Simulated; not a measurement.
# What r²SCAN and PBE0 cost for BSi2H8O

BSi2H8O (SMILES B[O+]([SiH3])[SiH3]) has 12 atoms, and is taken here with a charge of +1 and with spin multiplicity 3, which need not be its ground state. A run at the PBE0/def2-TZVPD level (235 basis functions) finished in 52 s, on 1 thread of an AMD EPYC (Zen 3).

Neighbour distances: Si–O 1.84 Å, B–O 1.42 Å, Si–H 1.47 Å, B–H 1.18 to 1.19 Å. Single point, run with an electronic-structure code. Settings: def2-TZVPD (235 functions); unrestricted. PBE0 took 52 s on 1 thread of an AMD EPYC (Zen 3). Result: energy −683.12251 hartree.

Another geometry was used too. Neighbour distances: Si–O 1.82 to 1.84 Å, B–O 1.36 Å, Si–H 1.45 to 1.46 Å, B–H 1.16 to 1.17 Å. Single point, computed with an electronic-structure code. Settings: def2-SVP (104 functions); unrestricted; no search from other starts. r²SCAN-D4 took 14 s on 1 thread of an AMD EPYC (Zen 3). Result: energy −683.05649 hartree.

The PBE0/def2-TZVPD run was launched with `dft run input.yaml --threads 1 --pin off --max-ram 2610MiB --events-out events.jsonl --progress --plain --runs-dir runs`.

Times are wall-clock times, each measured once on a host shared with other jobs, which makes it rough. The times of the program are those of a development build of December 2026. Unless noted, its times include a search for a lower state from other starts. The results hold for the settings shown, and need not be converged.
